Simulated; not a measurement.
# BSiH3SO: results and run times by method

BSiH3SO has 7 atoms, and is taken here as neutral and with spin multiplicity 1. A run at the CCSD(T)/def2-TZVPP level (188 basis functions) needed 49 s, on 2 threads of an Arm Neoverse V1.

Neighbour distances include: Si–S 2.58 Å, Si–O 1.95 Å, B–S 1.67 Å, B–Si 2.19 Å. No bond of normal length joins BSiHSO and H2, which come within 2.71 Å. Single points, computed with an electronic-structure code. Settings: def2-TZVPP (188 functions). Hardware for each run: 2 threads of an Arm Neoverse V1.
- PBE-D4: 2.1 s; energy −789.20222 hartree
- r²SCAN-D4: 4.8 s; energy −789.52610 hartree
- B3LYP-D4: 2.9 s; energy −789.68869 hartree
- PBE0-D4: 2.9 s; energy −789.25727 hartree, HOMO–LUMO gap 5.08 eV
- ωB97M-V: 11 s; energy −789.56103 hartree
- CCSD(T) (12 frozen orbitals): 49 s; energy −788.51701 hartree, correlation energy −0.69745 hartree

At the same numerical settings on the same kind of machine, r²SCAN-D4 took about 2.3 times as long as PBE-D4, ωB97M-V about 5.0 times and CCSD(T) about 23 times.

The CCSD(T) run was launched with `dft run in.yaml --threads 2 --pin off --events-out ev --progress --plain --max-ram 4352MiB`.

Each time is the wall time of a single run on a shared host, where other jobs can slow it. The program was a development build of December 2026, and later builds may differ in speed. Unless noted, its times include a search for a lower state from other starts. The results hold for the settings shown, and need not be converged.
